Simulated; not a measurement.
# Timings for Li2CO3: PBEsol and r²SCAN

The system is a crystal of composition Li2CO3. A relaxation of cell and atoms at the r²SCAN+rVV10 level (6 atoms, 8×8×8 k mesh) took 39 s, on 2 threads of an Intel Xeon 6975P-C (Granite Rapids).

Starting cell: 6 atoms, space group Immm, edges of 5.306 Å, angles of 147.1°, 117.6° and 72.4°, 11.80 Å³ per atom. Relaxation of cell and atoms, computed with an electronic-structure code. Settings: plane waves to 500 eV with PAW; an 8×8×8 k mesh; no spin polarisation. r²SCAN+rVV10 took 39 s on 2 threads of an Intel Xeon 6975P-C (Granite Rapids). Result: relaxed volume 11.55 Å³/atom, gap 2.45 eV.

Starting cell: 6 atoms, space group P1, edges of 5.349, 5.275 and 5.272 Å, angles of 146.8°, 117.5° and 72.7°, 11.82 Å³ per atom. Relaxation of cell and atoms, run with an electronic-structure code. Settings: plane waves to 420 eV with PAW; a 6×6×6 k mesh; no spin polarisation. PBEsol took 4.5 min on 2 threads of an Intel Xeon at 2.7 GHz. Result: relaxed volume 9.73 Å³/atom, gap 5.07 eV.

The r²SCAN+rVV10 run was launched with `dft run input.yaml --threads 2 --pin off --max-ram 2211MiB --backend cpu --events-out ev --progress --plain --runs-dir out`.

Times are wall-clock times, each measured once on a host shared with other jobs, which makes it rough. The program was a development build of December 2026, and later builds may differ in speed. Gaps are read on the k mesh, which can miss the band edges. Results belong to these settings; their convergence is not shown here.
